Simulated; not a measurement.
# What PBEsol and PBE0-DH cost for C2H10Si2

C2H10Si2 has 14 atoms, and is taken here with a charge of −1 and with spin multiplicity 2. A run at the PBE0-DH/def2-SVPD level (168 basis functions) took 56 s, on 2 threads of an AMD EPYC 7R13 (Zen 3). Every run below took under a minute.

Neighbour distances: Si–C 1.88 Å, C–C 1.53 Å, Si–H 1.49 Å, C–H 1.10 Å. Single point, computed with an electronic-structure code. Settings: def2-TZVPD (250 functions); unrestricted; density fitting. PBEsol took 24 s on 2 threads of an AMD EPYC 7R13 (Zen 3). Result: energy −659.32288 hartree.

Another geometry was used too. No bond of normal length joins its 14 pieces, which come within 1.37 Å. The geometry need not be a minimum. Single point with forces, run with an electronic-structure code. Settings: def2-SVPD (168 functions); unrestricted. PBE0-DH (12 frozen orbitals) took 56 s on 2 threads of an AMD EPYC 7R13 (Zen 3). Result: energy −660.14912 hartree.

The PBE0-DH/def2-SVPD run was launched with `dft run in.yaml --threads 2 --pin off --events-out ev --progress --plain --max-ram 32768MiB --backend cpu`.

Times are wall-clock times, each measured once on a shared host, where other jobs can slow it. The program was a development build of December 2026, and later builds may differ in speed. Unless noted, its times include a search for a lower state from other starts. The results hold for the settings shown, and need not be converged.
